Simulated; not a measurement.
# C3H2AlO: results and run times by method

C3H2AlO (SMILES [C-]1=[C]2C[O][Al]12) has 7 atoms, and is taken here with a charge of −1 and with spin multiplicity 1. A run at the CCSD(T)/def2-SVPD level (123 basis functions) took 9.3 s, on 2 threads of an Arm Neoverse V2.

Neighbour distances include: Al–O 1.87 Å, Al–C 2.27 to 2.35 Å, C–O 1.40 Å, C–C 1.25 to 1.49 Å. Single points, run with an electronic-structure code. Each run used 2 threads of an Arm Neoverse V2.
- PBE0 (def2-TZVPD, 212 functions; also forces): 4.8 s; energy −432.89316 hartree, HOMO–LUMO gap 4.29 eV
- MP2 (def2-TZVPPD, 233 functions; 9 frozen orbitals): 5.1 s; energy −432.36022 hartree, correlation energy −0.77865 hartree
- CCSD(T) (def2-SVPD, 123 functions; 9 frozen orbitals): 9.3 s; energy −431.99983 hartree, correlation energy −0.71489 hartree

No ratio to PBE0/def2-TZVPD is drawn for MP2/def2-TZVPPD or CCSD(T)/def2-SVPD, since the runs differ in settings.

Another geometry was used too. Neighbour distances include: Al–O 1.86 Å, Al–C 2.13 to 2.40 Å, C–O 1.39 Å, C–C 1.25 to 1.48 Å. Single point, run with an electronic-structure code. Settings: def2-SVPD (123 functions); no search from other starts. r²SCAN-D4 took 1.9 s on 2 threads of an Arm Neoverse V2. Result: energy −432.80211 hartree.

The CCSD(T)/def2-SVPD run was launched with `dft run input.yaml --threads 2 --pin off --max-ram 4350MiB --events-out events.jsonl --progress --plain --runs-dir runs`.

Each time is the wall time of a single run on a shared host, where other jobs can slow it. The program was a development build of December 2026, and later builds may differ in speed. Unless noted, its times include a search for a lower state from other starts. Results belong to these settings; their convergence is not shown here.
